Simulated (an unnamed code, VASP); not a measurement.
# What PBE cost for LaO

The system is a crystal of composition LaO.

Cell: 2 atoms, space group Fm-3m, edges of 3.651 Å, angles of 60°, 17.20 Å³ per atom. Single points with forces, stress, bands on a path, DOS, Bader charges, populations and fields on a grid, run with the unnamed code. Settings: plane waves to 420 eV with PAW; an 18×18×18 k mesh; no spin polarisation. Each run used 1 thread of an Intel Xeon at 2.5 GHz (Skylake/Cascade Lake).

| Method | Gap (eV) | Pressure (GPa) | Wall time |
| --- | --- | --- | --- |
| LDA | none | −8.2 | 40 s |
| PBE | none | 0.0 | 35 s |

Another cell: 2 atoms, space group Fm-3m, edges of 3.623 Å, angles of 60°, 16.82 Å³ per atom. Single point, run with VASP 6.6.1. Settings: plane waves to 520 eV with PAW (La, O); an 11×11×11 k mesh; no spin polarisation. r²SCAN result: no gap, pressure 1.6 GPa.

Each step of the r²SCAN run was launched with `mpirun -np 1 vasp_std > vasp.out`.

Times are wall-clock times, each measured once on a shared host, where other jobs can slow it. The unnamed code was a development build of December 2026, and later builds may differ in speed. The results hold for the settings shown, and need not be converged.
